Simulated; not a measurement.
# Timings for BSiSbH4: PBE0 and CCSD(T)

BSiSbH4 has 7 atoms, and is taken here as neutral and with spin multiplicity 1. A run at the CCSD(T)/def2-TZVP level (142 basis functions) needed 37 s, on 1 thread of an Arm Neoverse V2. Every run below took under a minute.

Neighbour distances include: Si–Sb 2.57 Å, B–Sb 2.23 Å, B–Si 1.96 Å, Sb–H 1.92 Å. Single points, run with an electronic-structure code. Settings: core potential. Each run used 1 thread of an Arm Neoverse V2.

| Method | Basis | Energy (hartree) | Correlation energy (hartree) | HOMO–LUMO gap (eV) | Dipole (D) | Wall time | Notes |
| --- | --- | --- | --- | --- | --- | --- | --- |
| PBE0 | def2-TZVPD (172 functions) | −556.81077 | – | 3.64 | 1.07 | 7.5 s | also forces |
| CCSD(T) | def2-TZVP (142 functions) | −555.77190 | −0.61934 | – | – | 37 s | 10 frozen orbitals |

No cost ratio is given, since the runs differ in settings.

The CCSD(T)/def2-TZVP run was launched with `dft run input.yaml --threads 1 --pin off --max-ram 2610MiB --events-out events.jsonl --progress --plain --runs-dir runs`.

Each time is the wall time of a single run on a shared host, where other jobs can slow it. The times of the program are those of a development build of December 2026. Unless noted, its times include a search for a lower state from other starts. The results hold for the settings shown, and need not be converged.
